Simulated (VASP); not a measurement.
# Timings for La2VO4: RPBE and r²SCAN

The system is a crystal of composition La2VO4 with a charge of +2 per cell. A run at the r²SCAN level (7 atoms, 5×5×5 k mesh) needed 23 min in VASP, with 1 MPI rank on an Intel Xeon Platinum 8488C (Sapphire Rapids).

Cell: 7 atoms, space group I4/mmm, edges of 3.971, 3.971 and 7.078 Å, angles of 73.7°, 73.7° and 90°, 14.64 Å³ per atom. Single points with forces and stress, run with VASP 6.6.1. Settings: plane waves to 520 eV with PAW (La, O, V_sv); a 5×5×5 k mesh; no spin polarisation. Each one ran with 1 MPI rank on an Intel Xeon Platinum 8488C (Sapphire Rapids).

| Method | Gap (eV) | Largest force (eV/Å) | Wall time |
| --- | --- | --- | --- |
| RPBE | none | 2.503 | 2.1 min |
| r²SCAN | none | 2.698 | 23 min |

At the same numerical settings on the same kind of machine, r²SCAN took about 11 times as long as RPBE. The forces show that the atoms are well away from equilibrium. The time of r²SCAN includes a first step with PBE, which took 96 s.

Each step of the r²SCAN run was launched with `mpirun -np 1 vasp_std > vasp.out`.

Times are wall-clock times, each measured once on a host shared with other jobs, which makes it rough. Results belong to these settings; their convergence is not shown here.
